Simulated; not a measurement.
# The cost of calculations on SnCl5

SnCl5 (SMILES [Cl-].[Cl][Sn]([Cl])([Cl])[Cl]) has 6 atoms, and is taken here with a charge of −1 and with spin multiplicity 1. A run at the CCSD(T)/def2-TZVPPD level (311 basis functions) took 6.0 s, on one NVIDIA H100 GPU and 2 threads of an AMD EPYC 7R13 (Zen 3).

Neighbour distances: Sn–Cl 2.35 Å. No bond of normal length joins Cl and SnCl4, which come within 2.62 Å. Single points, run with an electronic-structure code. Settings: core potential.

| Method | Basis | Energy (hartree) | Correlation energy (hartree) | HOMO–LUMO gap (eV) | Wall time | Hardware | Notes |
| --- | --- | --- | --- | --- | --- | --- | --- |
| BLYP-D4 | def2-TZVPPD (311 functions) | −2515.61841 | – | – | 2.6 s | 1 × NVIDIA H100 + 2 threads, AMD EPYC 7R13 (Zen 3) |  |
| PBE-D4 | def2-TZVPPD (311 functions) | −2514.73428 | – | – | 1.9 s | 1 × NVIDIA H100 + 2 threads, AMD EPYC 7R13 (Zen 3) |  |
| B97M-V | def2-TZVPPD (311 functions) | −2515.06373 | – | – | 2.4 s | 1 × NVIDIA H100 + 2 threads, AMD EPYC 7R13 (Zen 3) |  |
| r²SCAN-D4 | def2-TZVPPD (311 functions) | −2515.59305 | – | – | 2.5 s | 1 × NVIDIA H100 + 2 threads, AMD EPYC 7R13 (Zen 3) |  |
| B3LYP-D4 | def2-TZVPPD (311 functions) | −2515.81581 | – | – | 2.9 s | 1 × NVIDIA H100 + 2 threads, AMD EPYC 7R13 (Zen 3) |  |
| HSE06-D4 | def2-TZVPPD (311 functions) | −2514.87176 | – | – | 2.2 s | 1 × NVIDIA H100 + 2 threads, AMD EPYC 7R13 (Zen 3) |  |
| PBE0-D4 | def2-TZVPPD (311 functions) | −2514.91060 | – | 3.20 | 2.2 s | 1 × NVIDIA H100 + 2 threads, AMD EPYC 7R13 (Zen 3) |  |
| B2PLYP | def2-TZVPPD (311 functions) | −2514.79696 | – | – | 3.8 s | 1 × NVIDIA H100 + 2 threads, AMD EPYC 7R13 (Zen 3) | 29 frozen orbitals |
| MP2 | def2-QZVPPD (483 functions) | −2512.81910 | −1.59931 | – | 3.3 s | 1 × NVIDIA H100 + 2 threads, AMD EPYC 7R13 (Zen 3) | 29 frozen orbitals |
| CCSD(T) | def2-SVP (116 functions) | −2511.18059 | −0.84828 | – | 19 s | 2 threads, AMD EPYC 7R13 (Zen 3) | 29 frozen orbitals |
| CCSD(T) | def2-TZVPPD (311 functions) | −2512.56500 | −1.40988 | – | 6.0 s | 1 × NVIDIA H100 + 2 threads, AMD EPYC 7R13 (Zen 3) | 29 frozen orbitals |

No ratio to PBE-D4/def2-TZVPPD is drawn for the higher levels, because of different hardware or settings or a GPU on a shared host.

The CCSD(T)/def2-TZVPPD run was launched with `dft run in.yaml --threads 2 --pin off --events-out ev --progress --plain --max-ram 20480MiB --backend cuda --devices 0, --max-vram 18GiB`.

Each time is the wall time of a single run on a host shared with other jobs, which makes it rough. Other jobs may have used the GPU too. The times of the program are those of a development build of December 2026. Unless noted, its times include a search for a lower state from other starts. Results belong to these settings; their convergence is not shown here.
